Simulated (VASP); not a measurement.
BePt at 2 levels of theory: results, times and hardware

The system is a crystal of composition BePt. A run at the HSE06 level (2 atoms, 5×5×5 k mesh) finished in 4.7 min in VASP, with 1 MPI rank on an Intel Xeon 6975P-C (Granite Rapids). Every run below took under five minutes.

Cell: 2 atoms, space group Fm-3m, edges of 3.228 Å, angles of 60°, 11.89 Å³ per atom. Single points, computed with VASP 6.6.1. Settings: plane waves to 520 eV with PAW (Be, Pt); no spin polarisation. Each one ran with 1 MPI rank on an Intel Xeon 6975P-C (Granite Rapids).

Method  k mesh  Gap (eV)  Pressure (GPa)  Wall time
PBE     6×6×6   none      12.7            4.1 s
HSE06   5×5×5   –         6.9             4.7 min

No ratio is drawn from the two times, since the runs differ in settings. The time of HSE06 includes a first step with PBE, which took 2.0 s. A busy host probably lengthened the run of PBE.

Each step of the HSE06 run was launched with:
    mpirun -np 1 vasp_std > vasp.out

Times are wall-clock times, each measured once on a shared host, where other jobs can slow it. Results belong to these settings; their convergence is not shown here.
